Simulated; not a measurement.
The cost of calculations on OsCu4

OsCu4 has 5 atoms, and is taken here with a charge of +1 and with spin multiplicity 2. A run at the PBE0-D4/def2-TZVP level (220 basis functions) took 35 s, on 4 threads of an Arm Neoverse V2. Every run below took under five minutes.

Neighbour distances: Os–Cu 2.39 to 2.45 Å, Cu–Cu 2.39 to 2.46 Å. Single points, run with an electronic-structure code. Settings: def2-TZVP (220 functions); unrestricted; no search from other starts; core potential. Each run used 4 threads of an Arm Neoverse V2.

Method     Energy (hartree)  Wall time  Notes
PBE-D4     −6651.67872       15 s       started from an earlier run
r²SCAN-D4  −6652.56709       2.4 min    started from an earlier run
PBE0-D4    −6651.57322       35 s

No ratio to PBE-D4 is drawn for r²SCAN-D4 or PBE0-D4, because of different settings or a start from an earlier run. ⟨S²⟩ of the unrestricted determinant reaches 1.02, against 0.75 for a pure spin state.

The PBE0-D4 run was launched with:
    dft run in.yaml --threads 4 --pin off --events-out ev --progress --plain --max-ram 8704MiB

Times are wall-clock times, each measured once on a host shared with other jobs, which makes it rough. The program was a development build of December 2026, and later builds may differ in speed. Results belong to these settings; their convergence is not shown here.
